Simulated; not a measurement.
# The cost of calculations on C4H5ClF2O

C4H5ClF2O (SMILES O=CCCC(F)(F)Cl) has 13 atoms, and is taken here as neutral and with spin multiplicity 1. A run at the CCSD(T)/def2-SVP level (141 basis functions) took 33 s, on 4 threads of an Arm Neoverse V2. Every run below took under a minute.

Neighbour distances include: C–Cl 1.81 Å, C–F 1.34 Å, C–O 1.20 Å, C–C 1.52 to 1.53 Å. Single points, run with an electronic-structure code. Hardware for each run: 4 threads of an Arm Neoverse V2.
- MP2 (def2-TZVPP, 329 functions; 12 frozen orbitals): 8.1 s; energy −889.37898 hartree, correlation energy −1.57189 hartree
- CCSD(T) (def2-SVP, 141 functions; 12 frozen orbitals): 33 s; energy −888.44712 hartree, correlation energy −1.31171 hartree

No ratio is drawn from the two times, since the runs differ in settings.

Another geometry was used too. Neighbour distances include: C–Cl 1.80 Å, C–F 1.34 to 1.35 Å, C–O 1.20 Å, C–C 1.51 to 1.53 Å. Single point, run with an electronic-structure code. Settings: def2-SVP (141 functions); no search from other starts. r²SCAN-D4 took 1.8 s on 4 threads of an Arm Neoverse V2. Result: energy −889.83239 hartree.

The CCSD(T)/def2-SVP run was launched with `dft run input.yaml --threads 4 --pin off --max-ram 7830MiB --events-out events.jsonl --progress --plain --runs-dir runs`.

Each time is the wall time of a single run on a host shared with other jobs, which makes it rough. The program was a development build of December 2026, and later builds may differ in speed. Unless noted, its times include a search for a lower state from other starts. The results hold for the settings shown, and need not be converged.
